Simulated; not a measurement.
# Timings for Si20C23NH9: PBE, HSE06 and more

The system is a slab of composition Si20C23NH9. A run at the HSE06-D3(BJ) level (53 atoms, 3×2×1 k mesh) took 9.1 min, on 8 threads of an Intel Xeon at 2.5 GHz (Skylake/Cascade Lake). Every run below took under ten minutes.

Cell: 53 atoms, edges of 6.166, 8.720 and 21.666 Å, angles of 90°. Single points, run with an electronic-structure code. Settings: a 3×2×1 k mesh; no spin polarisation. Hardware for each run: 8 threads of an Intel Xeon at 2.5 GHz (Skylake/Cascade Lake).
- PBE (plane waves to 420 eV with PAW; also forces): 23 s; gap 0.02 eV, largest force 3.309 eV/Å
- PBEsol (plane waves to 420 eV with PAW; also forces): 23 s; gap 0.01 eV, largest force 3.370 eV/Å
- r²SCAN (plane waves to 500 eV with PAW; also forces): 64 s; gap 0.09 eV, largest force 3.825 eV/Å
- HSE06-D3(BJ) (plane waves to 420 eV with PAW): 9.1 min; gap 0.54 eV

No ratio to PBE is drawn for r²SCAN or HSE06-D3(BJ), since the runs differ in settings. The gap is 0.52 eV wider with HSE06-D3(BJ) than with PBE. The forces show that the atoms are well away from equilibrium.

The HSE06-D3(BJ) run was launched with `dft run input.yaml --threads 8 --pin off --max-ram 15360MiB --backend cpu --events-out ev --progress --plain --runs-dir out`.

Each time is the wall time of a single run on a host shared with other jobs, which makes it rough. The times of the program are those of a development build of December 2026. Gaps lie between the cell's highest filled and lowest empty level on the k mesh. The results hold for the settings shown, and need not be converged.
